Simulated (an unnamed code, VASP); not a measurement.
BaSrTi2O6: results and run times by method

The system is a periodic cell of composition BaSrTi2O6. A run at the HSE06 level (40 atoms, 1×1×1 shifted k mesh) finished in 16 s in the unnamed code, on one NVIDIA H100 GPU and 4 threads of an AMD EPYC 7R13 (Zen 3).

Cell: 40 atoms, space group R3m, edges of 7.884 Å, angles of 90°, 12.25 Å³ per atom. Single point with forces, populations, fields on a grid and analysis of states, computed with the unnamed code. Settings: plane waves to 420 eV with PAW; a 1×1×1 shifted k mesh; no spin polarisation; symmetry off. HSE06 took 16 s on one NVIDIA H100 GPU and 4 threads of an AMD EPYC 7R13 (Zen 3). Result: gap 4.45 eV, largest force 0.124 eV/Å.

The cell is the same as above. Single point with forces and stress, computed with VASP 6.6.1. Settings: plane waves to 520 eV with PAW (Ba_sv, O, Sr_sv, Ti_sv); a 1×1×1 shifted k mesh; no spin polarisation; symmetry off. PBEsol result: gap 2.66 eV, pressure 1.5 GPa, largest force 0.179 eV/Å.

The HSE06 run was launched with:
    dft run in.yaml --threads 4 --pin off --max-ram 42750MiB --runs-dir r --events-out ev --progress --plain --backend cuda --devices 0, --max-vram 37GiB

Each time is the wall time of a single run on a shared host, where other jobs can slow it. Other jobs may have used the GPU too. The times of the unnamed code are those of a development build of December 2026. Gaps are read on the k mesh, which can miss the band edges. The 1×1×1 mesh is coarse, and a denser one would cost more. Results belong to these settings; their convergence is not shown here.
